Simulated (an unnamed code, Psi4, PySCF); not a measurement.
# How long does CCSD(T) take for PH3O2?

PH3O2 (SMILES O=[PH2]O) has 6 atoms, and is taken here as neutral and with spin multiplicity 1.

Neighbour distances: P–O 1.45 to 1.60 Å, P–H 1.39 Å, O–H 0.96 Å. Single points, run with the unnamed code. Settings: STO-3G (22 functions). Hardware for each run: 1 thread of an Arm Neoverse V1.

| Method | Energy (hartree) | Correlation energy (hartree) | Wall time | Notes |
| --- | --- | --- | --- | --- |
| PBE | −487.14844 | – | 1.4 s |  |
| revPBE | −487.37728 | – | 1.4 s |  |
| r²SCAN | −487.41461 | – | 3.3 s |  |
| HF | −486.17045 | – | 0.14 s |  |
| HSE06 | −487.20072 | – | 1.6 s |  |
| PBE0 | −487.21292 | – | 1.4 s |  |
| ωB97M-V | −487.50062 | – | 24 s |  |
| B2PLYP | −487.11369 | – | 1.8 s | 7 frozen orbitals |
| MP2 | −486.28943 | −0.11898 | 0.16 s | 7 frozen orbitals |
| RPA@PBE | −486.39707 | −0.26489 | 2.1 s | 7 frozen orbitals |
| CCSD(T) | −486.32304 | −0.15259 | 0.22 s | 7 frozen orbitals |
| CCSDT | −486.32400 | −0.15355 | 0.54 s | 7 frozen orbitals |
| CCSDT(Q) | −486.32395 | −0.15350 | 0.62 s | 7 frozen orbitals |
| CCSDTQ | −486.32385 | −0.15340 | 14 s | 7 frozen orbitals |
| full CI | −486.32368 | – | 50 s | 7 frozen orbitals |

At the same numerical settings on the same kind of machine, ωB97M-V took about 17 times as long as PBE, RPA@PBE about 1.5 times and full CI about 36 times. No ratio to PBE is drawn for some of the others, since the runs differ in settings. CCSDTQ lies 0.81 millihartree below CCSD(T).

Another geometry was used too. Neighbour distances: P–O 1.48 to 1.62 Å, P–H 1.43 Å, O–H 0.97 Å. NMR calculations, run with PySCF 2.14.0 (with in-house routines). Settings: pcSseg-2 (157 functions); density fitting. Each run used 1 thread of an Arm Neoverse V1.

| Method | Mean H shielding (ppm) | HOMO–LUMO gap (eV) |
| --- | --- | --- |
| PBE | 25.05 | 5.89 |
| PBE0 | 25.48 | 8.21 |

Neighbour distances: P–O 1.45 to 1.60 Å, P–H 1.39 Å, O–H 0.96 Å. Single points, run with Psi4 1.11.

| Method | Basis | Energy (hartree) | Correlation energy (hartree) | HOMO–LUMO gap (eV) | Dipole (D) | Notes |
| --- | --- | --- | --- | --- | --- | --- |
| SVWN5 | cc-pVDZ (61 functions) | −491.25228 | – | 6.31 | 4.48 | also forces |
| PBE0 | def2-SVP (61 functions) | −493.09418 | – | 8.94 | 4.85 | also forces |
| MP2 | def2-TZVP (117 functions) | −492.96171 | −0.62424 | – | – | 7 frozen orbitals |
| CCSD(T) | DZP (71 functions) | −492.77442 | −0.51407 | – | – | 7 frozen orbitals; density fitting; Cartesian functions |

No ratio to SVWN5/cc-pVDZ is drawn for PBE0/def2-SVP, MP2/def2-TZVP or CCSD(T)/DZP, since the runs differ in hardware or settings.

The CCSD(T)/DZP run was launched with `psi4 -n 1 job.in job.out`.

Each time is the wall time of a single run on a host shared with other jobs, which makes it rough. The unnamed code was a development build of December 2026, and later builds may differ in speed. Unless noted, its times include a search for a lower state from other starts. Results belong to these settings; their convergence is not shown here.
